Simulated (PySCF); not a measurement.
# The cost of calculations on C6H6

C6H6 (SMILES C=C=C=CC=C) has 12 atoms, and is taken here as neutral and with spin multiplicity 1. A TDDFT calculation at the PBE0/def2-SVPD level (168 basis functions) took 22 s in PySCF, on 1 thread of an Arm Neoverse N1. Every run below took under a minute.

Neighbour distances: C–C 1.25 to 1.44 Å, C–H 1.08 Å. TDDFT calculation with polarisability, computed with PySCF 2.14.0 (with in-house routines). Settings: def2-SVPD (168 functions); density fitting. PBE0 (6 singlets and 2 triplets) took 22 s on 1 thread of an Arm Neoverse N1. Result: lowest singlet excitation 3.95 eV, HOMO–LUMO gap 4.47 eV.

Neighbour distances: C–C 1.25 to 1.44 Å, C–H 1.08 Å. NMR calculation, run with PySCF 2.14.0 (with in-house routines). Settings: STO-3G (36 functions); density fitting; continuum solvent, chloroform. BLYP took 1.4 s on 1 thread of an Intel Xeon 6975P-C (Granite Rapids). Result: mean C shielding 117.9 ppm, mean H shielding 27.40 ppm, HOMO–LUMO gap 3.26 eV.

Each time is the wall time of a single run on a shared host, where other jobs can slow it. The results hold for the settings shown, and need not be converged.
